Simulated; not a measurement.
# How long does PBE0 take for NbN3H5F?

NbN3H5F has 10 atoms, and is taken here with a charge of −1 and with spin multiplicity 2. A run at the PBE0/def2-TZVPD level (236 basis functions) took 11 s, on 2 threads of an Arm Neoverse V1. Every run below took under a minute.

Neighbour distances: Nb–F 1.90 Å, Nb–N 1.75 to 1.97 Å, N–H 1.01 Å. Single point, run with an electronic-structure code. Settings: def2-TZVPD (236 functions); unrestricted; core potential. B3LYP5 took 31 s on 4 threads of an Arm Neoverse V1. Result: energy −324.20566 hartree.

Another geometry was used too. Neighbour distances: Nb–F 1.90 Å, Nb–N 1.74 to 1.97 Å, N–H 1.01 to 1.02 Å. Single point, run with an electronic-structure code. Settings: def2-TZVPD (236 functions); unrestricted; no search from other starts; core potential. PBE0 took 11 s on 2 threads of an Arm Neoverse V1. Result: energy −324.05297 hartree.

The PBE0 run was launched with `dft run input.yaml --threads 2 --pin off --max-ram 5220MiB --events-out events.jsonl --progress --plain --runs-dir runs`.

Times are wall-clock times, each measured once on a host shared with other jobs, which makes it rough. The program was a development build of December 2026, and later builds may differ in speed. Unless noted, its times include a search for a lower state from other starts. Results belong to these settings; their convergence is not shown here.
